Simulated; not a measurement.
# Timings for GaAlNH3: HF and r²SCAN

GaAlNH3 has 6 atoms, and is taken here as neutral and with spin multiplicity 1. A run at the r²SCAN-D4/def2-SVP level (79 basis functions) took 0.72 s, on 2 threads of an Intel Xeon 6975P-C (Granite Rapids).

Neighbour distances: Ga–N 1.96 Å, Al–N 1.80 Å, N–H 1.03 Å. No bond of normal length joins GaAlNH, H and H, which come within 0.80 Å. Single points, run with an electronic-structure code. Each one ran with 2 threads of an Intel Xeon 6975P-C (Granite Rapids).

| Method | Basis | Energy (hartree) | HOMO–LUMO gap (eV) | Wall time | Notes |
| --- | --- | --- | --- | --- | --- |
| r²SCAN-D4 | def2-SVP (79 functions) | −2223.38820 | 3.00 | 0.72 s | no search from other starts |
| HF | STO-3G (35 functions) | −2195.26739 | – | 0.42 s |  |

No ratio is drawn from the two times, since the runs differ in settings.

The r²SCAN-D4/def2-SVP run was launched with `dft run input.yaml --threads 2 --pin off --max-ram 4350MiB --events-out events.jsonl --progress --plain --runs-dir runs`.

Times are wall-clock times, each measured once on a shared host, where other jobs can slow it. The times of the program are those of a development build of December 2026. Unless noted, its times include a search for a lower state from other starts. Results belong to these settings; their convergence is not shown here.
